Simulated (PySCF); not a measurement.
What PBE and PBE0 cost for C4H3N2

C4H3N2 (SMILES N#C[CH]CC#N) has 9 atoms, and is taken here as neutral and with spin multiplicity 2. A run at the PBE0-D3(BJ)/def2-TZVP level (204 basis functions) took 16 s in PySCF, on 1 thread of an Arm Neoverse V2. Every run below took under a minute.

Neighbour distances: C–N 1.16 to 1.17 Å, C–C 1.39 to 1.50 Å, C–H 1.09 to 1.11 Å. Single points, run with PySCF 2.14.0 (with in-house routines). Settings: def2-TZVP (204 functions); unrestricted; density fitting. Each run used 1 thread of an Arm Neoverse V2.

Method            Energy (hartree)  Dipole (D)  Wall time
BP86-D3(BJ)       −263.75415        1.53        16 s
PBE-D3(BJ)        −263.42940        1.52        18 s
M06-L             −263.71260        1.50        35 s
BHandHLYP         −263.58757        1.55        15 s
CAM-B3LYP-D3(BJ)  −263.61666        1.55        18 s
PBE0-D3(BJ)       −263.43358        1.54        16 s

With matching settings and hardware, CAM-B3LYP-D3(BJ) took about as long as PBE-D3(BJ). No ratio to PBE-D3(BJ) is drawn for M06-L or PBE0-D3(BJ), because of different settings or possibly different loads on the hosts.

Times are wall-clock times, each measured once on a shared host, where other jobs can slow it. Results belong to these settings; their convergence is not shown here.
